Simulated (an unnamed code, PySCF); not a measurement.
# C3H3BrF2O: results and run times by method

C3H3BrF2O (SMILES FC(Br)C1OC1F) has 10 atoms, and is taken here as neutral and with spin multiplicity 1. An NMR calculation at the PBE0/pcSseg-1 level (158 basis functions) finished in PySCF.

Neighbour distances include: C–Br 1.95 Å, C–F 1.35 Å, C–O 1.36 to 1.40 Å, C–C 1.47 to 1.51 Å. Single points, computed with the unnamed code. Hardware for each run: 4 threads of an Arm Neoverse V2.

| Method | Basis | Energy (hartree) | Wall time | Notes |
| --- | --- | --- | --- | --- |
| r²SCAN-D4 | def2-SVP (131 functions) | −2964.33246 | 1.8 s | no search from other starts |
| HF | STO-3G (51 functions) | −2928.50116 | 0.18 s |  |

No ratio is drawn from the two times, since the runs differ in settings.

Another geometry was used too. Neighbour distances include: C–Br 1.95 Å, C–F 1.35 Å, C–O 1.37 to 1.40 Å, C–C 1.47 to 1.51 Å. NMR calculation with field gradients and fields on a grid, run with PySCF 2.14.0 (with in-house routines). Settings: pcSseg-1 (158 functions); density fitting; PBE0. Result: mean C shielding 100.3 ppm, mean H shielding 26.71 ppm, HOMO–LUMO gap 7.92 eV.

The r²SCAN-D4/def2-SVP run was launched with `dft run input.yaml --threads 4 --pin off --max-ram 7830MiB --events-out events.jsonl --progress --plain --runs-dir runs`.

Times are wall-clock times, each measured once on a host shared with other jobs, which makes it rough. The times of the unnamed code are those of a development build of December 2026. Unless noted, its times include a search for a lower state from other starts. Results belong to these settings; their convergence is not shown here.
